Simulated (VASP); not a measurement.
# What PBE and r²SCAN cost for ZrCu

The system is a crystal of composition ZrCu. A run at the r²SCAN level (2 atoms, 15×15×15 k mesh) needed 59 min in VASP, with 1 MPI rank on an AMD EPYC (Zen 5).

Cell: 2 atoms, space group Fmmm, edges of 3.687, 3.661 and 3.524 Å, angles of 61.7°, 61° and 57.3°, 16.76 Å³ per atom. Single point with forces and stress, computed with VASP 6.6.1. Settings: plane waves to 520 eV with PAW (Cu, Zr_sv); a 9×9×9 k mesh; no spin polarisation. PBE took 56 s with 1 MPI rank on an AMD EPYC 9R45 (Zen 5). Result: no gap, pressure 21.4 GPa.

Another cell: 2 atoms, edges of 3.687, 3.661 and 3.524 Å, angles of 61.7°, 61° and 57.3°, 16.76 Å³ per atom. Single point with forces and stress, run with VASP 6.6.1. Settings: plane waves to 660 eV with PAW (Cu, Zr_sv); a 15×15×15 k mesh; no spin polarisation. r²SCAN took 59 min with 1 MPI rank on an AMD EPYC (Zen 5). Result: no gap, pressure 20.0 GPa, largest force 0.835 eV/Å.

The forces show that the atoms are well away from equilibrium. The time of r²SCAN includes a first step with PBE, which took 16 min.

Each step of the r²SCAN run was launched with `mpirun -np 1 vasp_std > vasp.out`.

Times are wall-clock times, each measured once on a shared host, where other jobs can slow it. Results belong to these settings; their convergence is not shown here.
